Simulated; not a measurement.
# How long does PBE0 take for CHBOS?

CHBOS has 5 atoms, and is taken here as neutral and with spin multiplicity 1. A geometry optimisation at the PBE0-D4/def2-SVP level (65 basis functions) finished in 28 s, on 1 thread of an Intel Xeon 6975P-C (Granite Rapids). Every run below took under a minute.

Neighbour distances at the start include: C–S 1.58 Å, C–O 1.50 Å, B–O 1.47 Å, B–C 1.46 Å. Geometry optimisation, computed with an electronic-structure code. Settings: def2-SVP (65 functions). PBE0-D4 took 28 s on 1 thread of an Intel Xeon 6975P-C (Granite Rapids). Result: energy −536.38365 hartree, dipole 3.23 D.

Neighbour distances at the start include: C–S 1.58 Å, C–O 1.43 Å, B–O 1.36 Å, B–C 1.48 Å. Geometry optimisation, run with an electronic-structure code. Settings: def2-SVP (65 functions). PBE-D4 took 17 s on 2 threads of an Arm Neoverse V1. Result: energy −536.35595 hartree, dipole 2.86 D.

The PBE0-D4 run was launched with `dft run input.yaml --threads 1 --pin off --max-ram 2048MiB --backend cpu --events-out ev --progress --plain --runs-dir out`.

Times are wall-clock times, each measured once on a host shared with other jobs, which makes it rough. The times of the program are those of a development build of December 2026. Unless noted, its times include a search for a lower state from other starts. The results hold for the settings shown, and need not be converged.
